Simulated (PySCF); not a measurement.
# C7H6NS: results and run times by method

C7H6NS (SMILES [S-]C=Cc1ccncc1) has 15 atoms, and is taken here with a charge of −1 and with spin multiplicity 1. An NMR calculation at the PBE0/pcSseg-1 level (190 basis functions) needed 36 s in PySCF, on 1 thread of an Arm Neoverse V1. Every run below took under a minute.

Neighbour distances: C–S 1.68 Å, C–N 1.33 Å, C–C 1.37 to 1.42 Å, C–H 1.08 to 1.09 Å. NMR calculations, run with PySCF 2.14.0 (with in-house routines). Settings: density fitting. Hardware for each run: 1 thread of an Arm Neoverse V1.
- PBE0 (pcSseg-1, 190 functions; also field gradients and a triplet excitation): 36 s; mean C shielding 43.3 ppm, mean H shielding 23.63 ppm, HOMO–LUMO gap 3.98 eV
- mPW1PW91 (6-311G**, 206 functions; also fields on a grid): 38 s; mean C shielding 47.4 ppm, mean H shielding 23.96 ppm, HOMO–LUMO gap 4.04 eV

No ratio is drawn from the two times, since the runs differ in settings.

Times are wall-clock times, each measured once on a host shared with other jobs, which makes it rough. Results belong to these settings; their convergence is not shown here.
